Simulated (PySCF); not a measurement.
# How long does PBE0 take for C4H15NSi2?

C4H15NSi2 (SMILES CC(C)(C)[SiH2][SiH2]N) has 22 atoms, and is taken here as neutral and with spin multiplicity 1. An NMR calculation at the PBE0/pcSseg-1 level (208 basis functions) finished in 62 s in PySCF, on 1 thread of an Arm Neoverse N1. Every run below took under five minutes.

Neighbour distances include: Si–Si 2.35 Å, Si–N 1.74 Å, Si–C 1.91 Å, C–C 1.53 Å. NMR calculations, run with PySCF 2.14.0 (with in-house routines). Settings: pcSseg-1 (208 functions); density fitting. Each run used 1 thread of an Arm Neoverse N1.

| Method | Mean C shielding (ppm) | Mean H shielding (ppm) | HOMO–LUMO gap (eV) | Wall time | Notes |
| --- | --- | --- | --- | --- | --- |
| PBE | 150.7 | 29.39 | 4.95 | 78 s |  |
| PBE0 | 157.1 | 29.50 | 7.15 | 62 s | continuum solvent, cyclohexane |

No ratio is drawn from the two times, since the runs differ in settings.

Each time is the wall time of a single run on a shared host, where other jobs can slow it. Results belong to these settings; their convergence is not shown here.
